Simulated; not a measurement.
# What PBE and CCSD(T) cost for H3TeSO

H3TeSO has 6 atoms, and is taken here with a charge of +1 and with spin multiplicity 1. A run at the CCSD(T)/def2-TZVPP level (165 basis functions) took 90 s, on 2 threads of an Arm Neoverse V2. Every run below took under five minutes.

Neighbour distances: S–O 1.59 Å, Te–H 1.66 Å, O–H 0.98 Å. No bond of normal length joins HSO and H2Te, which come within 2.94 Å. Single points, computed with an electronic-structure code. Settings: def2-TZVPP (165 functions); core potential. Hardware for each run: 2 threads of an Arm Neoverse V2.
- PBE-D4: 3.7 s; energy −742.65676 hartree
- r²SCAN-D4: 6.5 s; energy −742.93620 hartree
- B3LYP-D4: 2.5 s; energy −743.01120 hartree
- PBE0-D4: 2.6 s; energy −742.67959 hartree, HOMO–LUMO gap 1.61 eV
- ωB97M-V: 11 s; energy −742.79339 hartree
- CCSD(T) (10 frozen orbitals): 90 s; energy −741.71945 hartree, correlation energy −0.95776 hartree

On like hardware and at like settings, r²SCAN-D4 took about 1.8 times as long as PBE-D4, ωB97M-V about 3.0 times and CCSD(T) about 24 times. The T1 diagnostic reaches 0.060, so coupled cluster is less dependable here than usual.

The CCSD(T) run was launched with `dft run in.yaml --threads 2 --pin off --events-out ev --progress --plain --max-ram 4352MiB`.

Each time is the wall time of a single run on a shared host, where other jobs can slow it. The times of the program are those of a development build of December 2026. Unless noted, its times include a search for a lower state from other starts. Results belong to these settings; their convergence is not shown here.
